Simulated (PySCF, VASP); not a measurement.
# ZnHSBr at 4 levels of theory: results, times and hardware

The system is ZnHSBr in a periodic box. A run at the G₀W₀@PBE0 level (4 atoms, 1×1×1 k mesh) took 46 s in PySCF, on 2 threads of an Intel Xeon at 2.5 GHz (Skylake/Cascade Lake), building on an earlier run.

Cell: 4 atoms, edges of 11.000, 14.000 and 11.000 Å, angles of 90°. Single points, run with PySCF 2.14.0. Settings: Gaussian basis def2-svp (all-electron); a 1×1×1 k mesh; no spin polarisation; integrals read from an earlier run. Each one ran with 2 threads of an Intel Xeon at 2.5 GHz (Skylake/Cascade Lake).
- RPA@PBE (19 frozen bands; time includes a second solve with a finite-size correction): 69 s; correlation energy −6.633 eV/atom
- G₀W₀@PBE0 (19 frozen bands): 46 s; gap 10.25 eV

No cost ratio is given, because of a start from an earlier run. The 10.25 eV of G₀W₀@PBE0 is a quasiparticle gap; its starting point has 6.30 eV.

The cell is the same as above. Single points with forces and stress, computed with VASP 6.6.1. Settings: plane waves to 520 eV with PAW (Br, H, S, Zn); a 1×1×1 k mesh; no spin polarisation. Each run used 1 MPI rank on an Intel Xeon 6975P-C (Granite Rapids).
- PBE (also fields on a grid): gap 4.13 eV, largest force 0.237 eV/Å
- r²SCAN-D3(BJ): gap 4.69 eV, largest force 0.392 eV/Å

The gap is 0.56 eV wider with r²SCAN-D3(BJ) than with PBE.

The G₀W₀@PBE0 run was launched with `OMP_NUM_THREADS=2 python -u run.py > log`.

Each time is the wall time of a single run on a host shared with other jobs, which makes it rough. Gaps lie between the cell's highest filled and lowest empty level on the k mesh. Results belong to these settings; their convergence is not shown here.
